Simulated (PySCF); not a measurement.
# C6H8O2S at 2 levels of theory: results, times and hardware

C6H8O2S (SMILES O=CC1CC(=O)C(S)C1) has 17 atoms, and is taken here as neutral and with spin multiplicity 1. An NMR calculation at the PBE0/pcSseg-1 level (200 basis functions) needed 25 s in PySCF, on 1 thread of an Arm Neoverse V2. Every run below took under a minute.

Neighbour distances include: C–S 1.85 Å, C–O 1.20 Å, C–C 1.50 to 1.54 Å, S–H 1.33 Å. NMR calculation, run with PySCF 2.14.0 (with in-house routines). Settings: pcSseg-1 (200 functions); density fitting. PBE0 took 25 s on 1 thread of an Arm Neoverse V2. Result: mean C shielding 89.3 ppm, mean H shielding 28.26 ppm, HOMO–LUMO gap 5.85 eV.

Another geometry was used too. Neighbour distances include: C–S 1.82 Å, C–O 1.20 Å, C–C 1.51 to 1.55 Å, S–H 1.33 Å. Single point, run with PySCF 2.14.0 (with in-house routines). Settings: def2-SVP (170 functions); density fitting. BLYP took 20 s on 1 thread of an Arm Neoverse V2. Result: energy −781.51628 hartree, HOMO–LUMO gap 3.29 eV, dipole 0.33 D.

Each time is the wall time of a single run on a shared host, where other jobs can slow it. The results hold for the settings shown, and need not be converged.
